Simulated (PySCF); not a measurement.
# The cost of calculations on CH7BSSi

CH7BSSi (SMILES B[SiH2]SC) has 11 atoms, and is taken here as neutral and with spin multiplicity 1. An NMR calculation at the PBE0/6-311+G(2d,p) level (166 basis functions) finished in 14 s in PySCF, on 1 thread of an Arm Neoverse V1. Every run below took under a minute.

Neighbour distances include: Si–S 2.17 Å, C–S 1.82 Å, B–Si 1.94 Å, Si–H 1.47 Å. NMR calculations with field gradients and a triplet excitation, computed with PySCF 2.14.0 (with in-house routines). Settings: density fitting. Hardware for each run: 1 thread of an Arm Neoverse V1.
- OPBE (def2-TZVPP, 244 functions): 32 s; mean C shielding 171.4 ppm, mean H shielding 26.26 ppm, HOMO–LUMO gap 1.86 eV
- PBE0 (6-311+G(2d,p), 166 functions): 14 s; mean C shielding 170.7 ppm, mean H shielding 26.50 ppm, HOMO–LUMO gap 3.79 eV

No cost ratio is given, since the runs differ in settings.

Times are wall-clock times, each measured once on a shared host, where other jobs can slow it. The results hold for the settings shown, and need not be converged.
